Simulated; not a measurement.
# Timings for Li6H6: PBE, CCSD(T) and more

Li6H6 has 12 atoms, and is taken here with a charge of −1 and with spin multiplicity 2. A run at the CCSD(T)/def2-TZVPD level (156 basis functions) needed 6.3 min, on 4 threads of an Arm Neoverse V1, building on an earlier run. Every run below took under ten minutes.

Neighbour distances: Li–Li 2.48 to 2.78 Å, Li–H 1.80 to 1.99 Å. Single points, run with an electronic-structure code. Settings: def2-TZVPD (156 functions); unrestricted; no search from other starts; started from an earlier run. Hardware for each run: 4 threads of an Arm Neoverse V1.

| Method | Energy (hartree) | Correlation energy (hartree) | Wall time | Notes |
| --- | --- | --- | --- | --- |
| LDA | −47.92627 | – | 1.6 s |  |
| PBE-D4 | −48.67436 | – | 6.0 s |  |
| B97M-V | −49.03112 | – | 14 s |  |
| r²SCAN-D4 | −48.78812 | – | 12 s | also forces |
| CAM-B3LYP-D4 | −48.76511 | – | 5.5 s |  |
| PBE0-D4 | −48.70707 | – | 7.5 s |  |
| ωB97M-V | −48.74189 | – | 33 s |  |
| RPA@PBE | −49.02293 | −0.79992 | 6.5 s | no frozen orbitals |
| CCSD(T) | −48.68096 | −0.42783 | 6.3 min | no frozen orbitals |

No ratio to PBE-D4 is drawn for the higher levels, because of different settings or a start from an earlier run. The highest filled level lies above zero in at least one run, where the extra charge is then held only by the finite basis. The T1 diagnostic reaches 0.052, so coupled cluster is less dependable here than usual.

The CCSD(T) run was launched with `dft run in.yaml --threads 4 --pin off --events-out ev --progress --plain --max-ram 3916MiB`.

Times are wall-clock times, each measured once on a host shared with other jobs, which makes it rough. The times of the program are those of a development build of December 2026. Results belong to these settings; their convergence is not shown here.
